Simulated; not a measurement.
# Si3H8S2 at 3 levels of theory: results, times and hardware

Si3H8S2 (SMILES S[SiH2][SiH2][SiH2]S) has 13 atoms, and is taken here as neutral and with spin multiplicity 1. A run at the CCSD(T)/def2-SVP level (130 basis functions) took 7.8 s, on 2 threads of an Intel Xeon 6975P-C (Granite Rapids). Every run below took under ten seconds.

Neighbour distances: Si–S 2.16 Å, Si–Si 2.34 to 2.35 Å, S–H 1.35 Å, Si–H 1.49 to 1.50 Å. Single points, run with an electronic-structure code. Each run used 2 threads of an Intel Xeon 6975P-C (Granite Rapids).

| Method | Basis | Energy (hartree) | Correlation energy (hartree) | Wall time | Notes |
| --- | --- | --- | --- | --- | --- |
| MP2 | def2-TZVPP (322 functions) | −1667.36169 | −0.73173 | 8.7 s | 25 frozen orbitals |
| CCSD(T) | def2-SVP (130 functions) | −1666.71356 | −0.67021 | 7.8 s | 25 frozen orbitals |

No cost ratio is given, since the runs differ in settings.

Another geometry was used too. Neighbour distances: Si–S 2.17 Å, Si–Si 2.32 to 2.33 Å, S–H 1.32 Å, Si–H 1.46 to 1.47 Å. Single point, run with an electronic-structure code. Settings: def2-SVP (130 functions); no search from other starts. r²SCAN-D4 took 1.6 s on 2 threads of an Intel Xeon 6975P-C (Granite Rapids). Result: energy −1669.05995 hartree, HOMO–LUMO gap 4.90 eV.

The CCSD(T)/def2-SVP run was launched with `dft run input.yaml --threads 2 --pin off --max-ram 5220MiB --events-out events.jsonl --progress --plain --runs-dir runs`.

Times are wall-clock times, each measured once on a shared host, where other jobs can slow it. The times of the program are those of a development build of December 2026. Unless noted, its times include a search for a lower state from other starts. Results belong to these settings; their convergence is not shown here.
